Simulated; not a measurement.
# How long does CCSD(T) take for AlNH5?

AlNH5 (SMILES [NH3+][AlH2]) has 7 atoms, and is taken here with a charge of +1 and with spin multiplicity 1. A run at the CCSD(T)/def2-TZVPP level (143 basis functions) took 6.5 s, on 2 threads of an Arm Neoverse V2. Every run below took under ten seconds.

Neighbour distances: Al–N 1.99 Å, Al–H 1.56 Å, N–H 1.02 Å. Single points, computed with an electronic-structure code. Settings: def2-TZVPP (143 functions). Hardware for each run: 2 threads of an Arm Neoverse V2.

| Method | Energy (hartree) | Correlation energy (hartree) | HOMO–LUMO gap (eV) | Wall time | Notes |
| --- | --- | --- | --- | --- | --- |
| PBE-D4 | −299.76905 | – | – | 1.0 s |  |
| r²SCAN-D4 | −299.92088 | – | – | 2.2 s |  |
| B3LYP-D4 | −300.01776 | – | – | 1.3 s |  |
| PBE0-D4 | −299.80128 | – | 7.42 | 1.2 s |  |
| ωB97M-V | −299.93100 | – | – | 3.9 s |  |
| CCSD(T) | −299.43986 | −0.33570 | – | 6.5 s | 6 frozen orbitals |

At the same numerical settings on the same kind of machine, r²SCAN-D4 took about 2.2 times as long as PBE-D4, ωB97M-V about 3.9 times and CCSD(T) about 6.5 times.

The CCSD(T) run was launched with `dft run in.yaml --threads 2 --pin off --events-out ev --progress --plain --max-ram 4352MiB`.

Each time is the wall time of a single run on a shared host, where other jobs can slow it. The program was a development build of December 2026, and later builds may differ in speed. Unless noted, its times include a search for a lower state from other starts. Results belong to these settings; their convergence is not shown here.
